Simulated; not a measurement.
# Timings for C3H2SZn: HF and r²SCAN

C3H2SZn has 7 atoms, and is taken here as neutral and with spin multiplicity 1. A run at the r²SCAN-D4/def2-SVP level (101 basis functions) finished in 3.9 s, on 2 threads of an Intel Xeon at 2.5 GHz (Skylake/Cascade Lake). Every run below took under ten seconds.

Neighbour distances: Zn–C 2.28 Å, C–S 1.62 Å, C–C 1.25 to 1.39 Å, C–H 1.07 to 1.15 Å. Single points, computed with an electronic-structure code. Hardware for each run: 2 threads of an Intel Xeon at 2.5 GHz (Skylake/Cascade Lake).
- r²SCAN-D4 (def2-SVP, 101 functions; no search from other starts): 3.9 s; energy −2292.39879 hartree, HOMO–LUMO gap 1.68 eV
- HF (STO-3G, 44 functions): 7.2 s; energy −2263.53089 hartree

No cost ratio is given, since the runs differ in settings.

The r²SCAN-D4/def2-SVP run was launched with `dft run input.yaml --threads 2 --pin off --max-ram 4350MiB --events-out events.jsonl --progress --plain --runs-dir runs`.

Each time is the wall time of a single run on a host shared with other jobs, which makes it rough. The program was a development build of December 2026, and later builds may differ in speed. Unless noted, its times include a search for a lower state from other starts. Results belong to these settings; their convergence is not shown here.
